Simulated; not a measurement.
# CH3CuOSn at 4 levels of theory: results, times and hardware

CH3CuOSn has 7 atoms, and is taken here as neutral and with spin multiplicity 1. A run at the CCSD(T)/def2-SVP level (100 basis functions) finished in 16 s, on 2 threads of an Arm Neoverse V2. Every run below took under a minute.

Neighbour distances include: Cu–Sn 2.59 Å, Sn–O 2.18 Å, Sn–C 2.16 Å, Cu–O 2.01 Å. Single points, run with an electronic-structure code. Settings: core potential. Each run used 2 threads of an Arm Neoverse V2.

| Method | Basis | Energy (hartree) | Correlation energy (hartree) | HOMO–LUMO gap (eV) | Dipole (D) | Wall time | Notes |
| --- | --- | --- | --- | --- | --- | --- | --- |
| PBE0 | def2-TZVPD (208 functions) | −1969.64606 | – | 3.56 | 1.54 | 8.1 s | also forces |
| MP2 | def2-TZVPP (218 functions) | −1968.41010 | −1.62423 | – | – | 6.9 s | 11 frozen orbitals |
| CCSD(T) | def2-SVP (100 functions) | −1967.25768 | −0.85112 | – | – | 16 s | 11 frozen orbitals |

No ratio to PBE0/def2-TZVPD is drawn for MP2/def2-TZVPP or CCSD(T)/def2-SVP, since the runs differ in settings.

Another geometry was used too. Neighbour distances include: Cu–Sn 2.54 Å, Sn–O 2.53 Å, Sn–C 2.19 Å, Cu–O 1.89 Å. Single point, run with an electronic-structure code. Settings: def2-SVP (100 functions); no search from other starts; core potential. r²SCAN-D4 took 2.4 s on 2 threads of an Arm Neoverse V2. Result: energy −1969.61721 hartree.

The CCSD(T)/def2-SVP run was launched with `dft run input.yaml --threads 2 --pin off --max-ram 4350MiB --events-out events.jsonl --progress --plain --runs-dir runs`.

Times are wall-clock times, each measured once on a host shared with other jobs, which makes it rough. The times of the program are those of a development build of December 2026. Unless noted, its times include a search for a lower state from other starts. Results belong to these settings; their convergence is not shown here.
